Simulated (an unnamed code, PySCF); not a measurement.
# C6H5NOS: results and run times by method

C6H5NOS (SMILES O=Cc1ccncc1S) has 14 atoms, and is taken here as neutral and with spin multiplicity 1. A run at the CCSD(T)/def2-SVP level (155 basis functions) took 28 s in the unnamed code, on 2 threads of an Intel Xeon 6975P-C (Granite Rapids).

Neighbour distances include: C–S 1.76 Å, C–O 1.22 Å, C–N 1.32 to 1.34 Å, C–C 1.39 to 1.48 Å. Single points, computed with the unnamed code. Each one ran with 2 threads of an Intel Xeon 6975P-C (Granite Rapids).

| Method | Basis | Energy (hartree) | Correlation energy (hartree) | Wall time | Notes |
| --- | --- | --- | --- | --- | --- |
| MP2 | def2-TZVPP (360 functions) | −758.62338 | −1.53976 | 19 s | 13 frozen orbitals |
| CCSD(T) | def2-SVP (155 functions) | −757.88595 | −1.34558 | 28 s | 13 frozen orbitals |

No cost ratio is given, since the runs differ in settings.

Another geometry was used too. Neighbour distances include: C–S 1.75 Å, C–O 1.20 Å, C–N 1.31 to 1.33 Å, C–C 1.38 to 1.47 Å. NMR calculation, computed with PySCF 2.14.0 (with in-house routines). Settings: pcSseg-1 (185 functions); density fitting; PBE0. Result: mean C shielding 35.4 ppm, mean H shielding 23.73 ppm, HOMO–LUMO gap 4.62 eV.

Neighbour distances include: C–S 1.75 Å, C–O 1.20 Å, C–N 1.31 to 1.33 Å, C–C 1.38 to 1.47 Å. Single point, run with the unnamed code. Settings: def2-SVP (155 functions); no search from other starts. r²SCAN-D4 took 2.1 s on 2 threads of an Intel Xeon 6975P-C (Granite Rapids). Result: energy −759.18154 hartree, HOMO–LUMO gap 3.03 eV.

The CCSD(T)/def2-SVP run was launched with `dft run input.yaml --threads 2 --pin off --max-ram 5220MiB --events-out events.jsonl --progress --plain --runs-dir runs`.

Times are wall-clock times, each measured once on a shared host, where other jobs can slow it. The unnamed code was a development build of December 2026, and later builds may differ in speed. Unless noted, its times include a search for a lower state from other starts. The results hold for the settings shown, and need not be converged.
